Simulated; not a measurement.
Timings for C2H7NSi: LDA, CCSD(T) and more

C2H7NSi (SMILES CN1C[SiH2]1) has 11 atoms, and is taken here as neutral and with spin multiplicity 1. A run at the CCSD(T)/def2-TZVPP level (233 basis functions) needed 3.6 min, on 2 threads of an Intel Xeon at 2.8 GHz.

Neighbour distances include: Si–N 1.71 Å, Si–C 1.83 Å, C–N 1.44 to 1.48 Å, Si–H 1.48 Å. Single points, computed with an electronic-structure code. Each one ran with 2 threads of an Intel Xeon at 2.8 GHz.

Method        Basis                       Energy (hartree)  Correlation energy (hartree)  HOMO–LUMO gap (eV)  Dipole (D)  Wall time  Notes
LDA           def2-TZVPP (233 functions)  −422.31188        –                             4.10                –           1.7 s
BLYP-D4       def2-TZVPP (233 functions)  −424.63052        –                             4.16                –           2.5 s
B97M-V        def2-TZVPP (233 functions)  −424.60114        –                             4.68                –           10 s
r²SCAN-D4     def2-TZVPP (233 functions)  −424.57552        –                             4.70                0.66        5.5 s      also forces
HF            def2-TZVPD (217 functions)  −423.20078        –                             –                   –           1.2 s
CAM-B3LYP-D4  def2-TZVPP (233 functions)  −424.62222        –                             8.57                –           3.9 s
HSE06-D4      def2-TZVPP (233 functions)  −424.38855        –                             5.50                –           3.6 s
PBE0-D4       def2-TZVPP (233 functions)  −424.40352        –                             6.27                –           3.1 s
PBE-QIDH      def2-TZVPP (233 functions)  −424.29198        –                             –                   –           6.0 s      8 frozen orbitals
MP2           def2-QZVPP (451 functions)  −423.94100        −0.72297                      –                   –           23 s       8 frozen orbitals
RPA@PBE       def2-TZVPP (233 functions)  −424.30358        −1.14848                      –                   –           6.0 s      8 frozen orbitals
CCSD(T)       def2-TZVPP (233 functions)  −423.95029        −0.74810                      –                   –           3.6 min    8 frozen orbitals

On like hardware and at like settings, PBE-QIDH/def2-TZVPP took about 3.6 times as long as LDA/def2-TZVPP, RPA@PBE/def2-TZVPP about 3.6 times and CCSD(T)/def2-TZVPP about 130 times. No ratio to LDA/def2-TZVPP is drawn for r²SCAN-D4/def2-TZVPP or MP2/def2-QZVPP, since the runs differ in settings.

The CCSD(T)/def2-TZVPP run was launched with:
    dft run in.yaml --threads 2 --pin off --events-out ev --progress --plain --max-ram 4352MiB

Times are wall-clock times, each measured once on a shared host, where other jobs can slow it. The program was a development build of December 2026, and later builds may differ in speed. Unless noted, its times include a search for a lower state from other starts. The results hold for the settings shown, and need not be converged.
